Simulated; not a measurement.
SnSi2HF: results and run times by method

SnSi2HF has 5 atoms, and is taken here as neutral and with spin multiplicity 1. A run at the r²SCAN-D4/def2-SVP level (81 basis functions) took 1.6 s, on 2 threads of an Intel Xeon Platinum 8259CL (Cascade Lake).

Neighbour distances: Sn–Si 2.59 Å, Sn–F 2.10 Å, Si–Si 2.25 Å, Si–H 1.53 Å. Single points, run with an electronic-structure code. Each run used 2 threads of an Intel Xeon Platinum 8259CL (Cascade Lake).

Method     Basis                    Energy (hartree)  HOMO–LUMO gap (eV)  Wall time  Notes
r²SCAN-D4  def2-SVP (81 functions)  −893.39958        1.31                1.6 s      no search from other starts; core potential
HF         STO-3G (51 functions)    −6632.94455       –                   1.1 s

No cost ratio is given, since the runs differ in settings.

The r²SCAN-D4/def2-SVP run was launched with:
    dft run input.yaml --threads 2 --pin off --max-ram 4350MiB --events-out events.jsonl --progress --plain --runs-dir runs

Times are wall-clock times, each measured once on a shared host, where other jobs can slow it. The program was a development build of December 2026, and later builds may differ in speed. Unless noted, its times include a search for a lower state from other starts. The results hold for the settings shown, and need not be converged.
